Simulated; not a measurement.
# C2H8GeO at 2 levels of theory: results, times and hardware

C2H8GeO has 12 atoms, and is taken here with a charge of +1 and with spin multiplicity 2. A run at the r²SCAN-D4/def2-SVP level (114 basis functions) needed 4.5 s, on 2 threads of an Arm Neoverse V1. Every run below took under ten seconds.

Neighbour distances include: Ge–O 2.28 Å, C–C 1.35 Å, Ge–H 1.57 to 1.58 Å, O–H 0.97 Å. No bond of normal length joins C2H4 and GeH4O, which come within 2.50 Å. Single points, computed with an electronic-structure code. Settings: unrestricted. Each run used 2 threads of an Arm Neoverse V1.

| Method | Basis | Energy (hartree) | Wall time | Notes |
| --- | --- | --- | --- | --- |
| r²SCAN-D4 | def2-SVP (114 functions) | −2232.44797 | 4.5 s | no search from other starts |
| HF | STO-3G (41 functions) | −2204.78380 | 0.32 s |  |

No ratio is drawn from the two times, since the runs differ in settings. ⟨S²⟩ of the unrestricted determinant reaches 0.93, against 0.75 for a pure spin state.

The r²SCAN-D4/def2-SVP run was launched with `dft run input.yaml --threads 2 --pin off --max-ram 4350MiB --events-out events.jsonl --progress --plain --runs-dir runs`.

Times are wall-clock times, each measured once on a shared host, where other jobs can slow it. The program was a development build of December 2026, and later builds may differ in speed. Unless noted, its times include a search for a lower state from other starts. Results belong to these settings; their convergence is not shown here.
